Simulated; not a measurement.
# How long does CCSD(T) take for C5H7LiO2?

C5H7LiO2 (SMILES C[C]1[CH][C](C)[O][Li][O]1) has 15 atoms, and is taken here as neutral and with spin multiplicity 3, which need not be its ground state. A run at the CCSD(T)/def2-SVP level (142 basis functions) took 5.9 min, on 2 threads of an Arm Neoverse V2. Every run below took under ten minutes.

Neighbour distances: C–O 1.29 Å, C–C 1.45 to 1.50 Å, Li–O 1.77 Å, C–H 1.10 to 1.11 Å. Single points, computed with an electronic-structure code. Settings: unrestricted. Hardware for each run: 2 threads of an Arm Neoverse V2.

| Method | Basis | Energy (hartree) | Correlation energy (hartree) | Wall time | Notes |
| --- | --- | --- | --- | --- | --- |
| MP2 | def2-TZVPP (334 functions) | −352.01159 | −1.30051 | 64 s | 7 frozen orbitals |
| CCSD(T) | def2-SVP (142 functions) | −351.42775 | −1.11595 | 5.9 min | 7 frozen orbitals |

No cost ratio is given, since the runs differ in settings.

Another geometry was used too. Neighbour distances: C–O 1.26 Å, C–C 1.41 to 1.50 Å, Li–O 1.77 Å, C–H 1.08 to 1.09 Å. Single point with forces, run with an electronic-structure code. Settings: aug-cc-pVDZ (247 functions); unrestricted. HSE06 took 20 s on 4 threads of an Arm Neoverse V2. Result: energy −352.30447 hartree, dipole 1.01 D.

The CCSD(T)/def2-SVP run was launched with `dft run input.yaml --threads 2 --pin off --max-ram 6090MiB --events-out events.jsonl --progress --plain --runs-dir runs`.

Each time is the wall time of a single run on a shared host, where other jobs can slow it. The program was a development build of December 2026, and later builds may differ in speed. Unless noted, its times include a search for a lower state from other starts. Results belong to these settings; their convergence is not shown here.
